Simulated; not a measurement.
# Al9P10H26 at 2 levels of theory: results, times and hardware

Al9P10H26 has 45 atoms, and is taken here with a charge of +1 and with spin multiplicity 3, which need not be its ground state. A run at the PBE0-D4/def2-TZVP level (859 basis functions) finished in 24 s, on one NVIDIA H100 GPU and 2 threads of an AMD EPYC 7R13 (Zen 3).

Neighbour distances: Al–P 2.35 to 2.50 Å, P–H 1.43 Å, Al–H 1.59 to 1.62 Å. Single points, run with an electronic-structure code. Settings: def2-TZVP (859 functions); unrestricted; no search from other starts; density fitting. Each one ran with one NVIDIA H100 GPU and 2 threads of an AMD EPYC 7R13 (Zen 3).
- PBE-D4 (started from an earlier run): 14 s; energy −5608.58332 hartree
- PBE0-D4: 24 s; energy −5609.09562 hartree

No cost ratio is given, since the runs differ in settings.

The PBE0-D4 run was launched with `dft run in.yaml --threads 2 --pin off --events-out ev --progress --plain --max-ram 32768MiB --backend cuda --devices 0, --max-vram 18GiB`.

Each time is the wall time of a single run on a host shared with other jobs, which makes it rough. Other jobs may have used the GPU too. The times of the program are those of a development build of December 2026. The results hold for the settings shown, and need not be converged.
